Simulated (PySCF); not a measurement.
# What BP86 and PBE0 cost for C2H4AlCl3S

C2H4AlCl3S has 11 atoms, and is taken here as neutral and with spin multiplicity 1. An NMR calculation at the PBE0/pcSseg-1 level (174 basis functions) needed 26 s in PySCF, on 1 thread of an AMD EPYC 7R13 (Zen 3). Every run below took under a minute.

Neighbour distances include: Al–Cl 2.04 to 2.06 Å, Al–S 2.64 Å, C–S 1.81 Å, C–C 1.48 Å. NMR calculations, computed with PySCF 2.14.0 (with in-house routines). Settings: density fitting. Each run used 1 thread of an AMD EPYC 7R13 (Zen 3).
- BP86 (def2-SVP, 138 functions; continuum solvent, dimethylsulfoxide): 12 s; mean C shielding 165.1 ppm, mean H shielding 28.99 ppm, HOMO–LUMO gap 5.56 eV
- PBE0 (pcSseg-1, 174 functions; also field gradients): 26 s; mean C shielding 159.5 ppm, mean H shielding 29.03 ppm, HOMO–LUMO gap 7.56 eV

No cost ratio is given, since the runs differ in settings.

Times are wall-clock times, each measured once on a shared host, where other jobs can slow it. Results belong to these settings; their convergence is not shown here.
